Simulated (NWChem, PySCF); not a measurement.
# The cost of calculations on C2H2BF2

C2H2BF2 (SMILES C=[C]B(F)F) has 7 atoms, and is taken here as neutral and with spin multiplicity 2.

Neighbour distances: B–F 1.33 Å, C–C 1.28 Å, B–C 1.48 Å, C–H 1.09 Å. Single points with forces, computed with NWChem 7.3.0. Settings: unrestricted. Hardware for each run: 1 thread of an AMD EPYC 7R43 (Zen 3).
- HF (3-21G, 49 functions): 6.9 s; energy −298.90937 hartree
- B3LYP (6-31G*, 79 functions; Cartesian functions): 92 s; energy −301.98580 hartree, dipole 2.35 D

No cost ratio is given, since the runs differ in settings. ⟨S²⟩ of the unrestricted determinant reaches 0.94, against 0.75 for a pure spin state.

The geometry is the same as above. Single point, computed with PySCF 2.14.0. Settings: ANO-R1 (80 functions); unrestricted; sfX2C; MP2 (5 frozen orbitals). Result: energy −301.52476 hartree, correlation energy −0.69139 hartree.

⟨S²⟩ of the unrestricted determinant reaches 0.90, against 0.75 for a pure spin state.

The MP2/ANO-R1 run was launched with `OMP_NUM_THREADS=1 python job.py`.

Times are wall-clock times, each measured once on a shared host, where other jobs can slow it. Results belong to these settings; their convergence is not shown here.
